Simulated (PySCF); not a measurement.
Timings for C4H8N2Si: PW91, PBE0 and more

C4H8N2Si (SMILES N#CC1CN[SiH2]C1) has 15 atoms, and is taken here as neutral and with spin multiplicity 1. An NMR calculation at the PBE0/pcSseg-1 level (166 basis functions) needed 19 s in PySCF, on 1 thread of an Arm Neoverse V2. Every run below took under a minute.

Neighbour distances include: Si–N 1.72 Å, Si–C 1.90 Å, C–N 1.14 to 1.45 Å, C–C 1.44 to 1.54 Å. NMR calculations with field gradients, computed with PySCF 2.14.0 (with in-house routines). Settings: density fitting. Each one ran with 1 thread of an Arm Neoverse V2.

Method     Basis                         Mean C shielding (ppm)  Mean H shielding (ppm)  HOMO–LUMO gap (eV)  Wall time  Notes
PW91       ANO-RCC-VDZP (142 functions)  130.8                   28.61                   4.92                31 s       continuum solvent, cyclohexane; also a triplet excitation
CAM-B3LYP  pcSseg-1 (166 functions)      127.4                   28.94                   9.75                25 s       continuum solvent, tetrahydrofuran
PBE0       pcSseg-1 (166 functions)      130.6                   28.94                   7.37                19 s

No ratio to PW91/ANO-RCC-VDZP is drawn for CAM-B3LYP/pcSseg-1 or PBE0/pcSseg-1, since the runs differ in settings.

Each time is the wall time of a single run on a shared host, where other jobs can slow it. Results belong to these settings; their convergence is not shown here.
